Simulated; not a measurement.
# How long does CCSD(T) take for CH3ClIn?

CH3ClIn (SMILES Cl[CH+][InH2]) has 6 atoms, and is taken here with a charge of +1 and with spin multiplicity 1. A run at the CCSD(T)/def2-TZVPP level (165 basis functions) took 12 s, on 2 threads of an AMD EPYC 9R45 (Zen 5). Every run below took under a minute.

Neighbour distances: In–C 2.32 Å, C–Cl 1.62 Å, In–H 1.69 Å, C–H 1.10 Å. Single points, computed with an electronic-structure code. Settings: def2-TZVPP (165 functions); core potential. Each run used 2 threads of an AMD EPYC 9R45 (Zen 5).
- PBE-D4: 0.65 s; energy −689.65777 hartree
- r²SCAN-D4: 1.1 s; energy −689.90847 hartree
- B3LYP-D4: 0.85 s; energy −689.98640 hartree
- PBE0-D4: 0.85 s; energy −689.69390 hartree, HOMO–LUMO gap 4.12 eV
- ωB97M-V: 2.5 s; energy −689.79561 hartree
- CCSD(T) (10 frozen orbitals): 12 s; energy −688.67108 hartree, correlation energy −0.66766 hartree

At the same numerical settings on the same kind of machine, ωB97M-V took about 2.1 times as long as r²SCAN-D4, and CCSD(T) about 10 times. No ratio to r²SCAN-D4 is drawn for B3LYP-D4 or PBE0-D4, because of a very short run.

The CCSD(T) run was launched with `dft run in.yaml --threads 2 --pin off --events-out ev --progress --plain --max-ram 4352MiB`.

Times are wall-clock times, each measured once on a shared host, where other jobs can slow it. The program was a development build of December 2026, and later builds may differ in speed. Unless noted, its times include a search for a lower state from other starts. The results hold for the settings shown, and need not be converged.
